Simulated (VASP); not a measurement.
# Ti16O at 3 levels of theory: results, times and hardware

The system is a supercell of composition Ti16O. A run at the r²SCAN level (17 atoms, 4×4×2 k mesh) needed 63 min in VASP, with 1 MPI rank on an Intel Xeon.

Cell: 17 atoms, edges of 5.879, 5.879 and 9.297 Å, angles of 90°, 90° and 120°, 16.37 Å³ per atom. Single points with forces and stress, run with VASP 6.6.1. Settings: a 4×4×2 k mesh; no spin polarisation. Each run used 1 MPI rank on an Intel Xeon.

| Method | Basis | Gap (eV) | Pressure (GPa) | Largest force (eV/Å) | Wall time |
| --- | --- | --- | --- | --- | --- |
| LDA | PAW (O, Ti_sv), 520 eV | none | −7.7 | 0.201 | 20 min |
| PBE | PAW (O, Ti_sv), 520 eV | none | 1.2 | 0.040 | 24 min |
| r²SCAN | PAW (O, Ti_sv), 580 eV | none | 0.9 | 0.060 | 63 min |

No ratio to PBE is drawn for r²SCAN, since the runs differ in settings. The time of r²SCAN includes a first step with PBE, which took 23 min.

Each step of the r²SCAN run was launched with `mpirun -np 1 vasp_std > vasp.out`.

Times are wall-clock times, each measured once on a shared host, where other jobs can slow it. The results hold for the settings shown, and need not be converged.
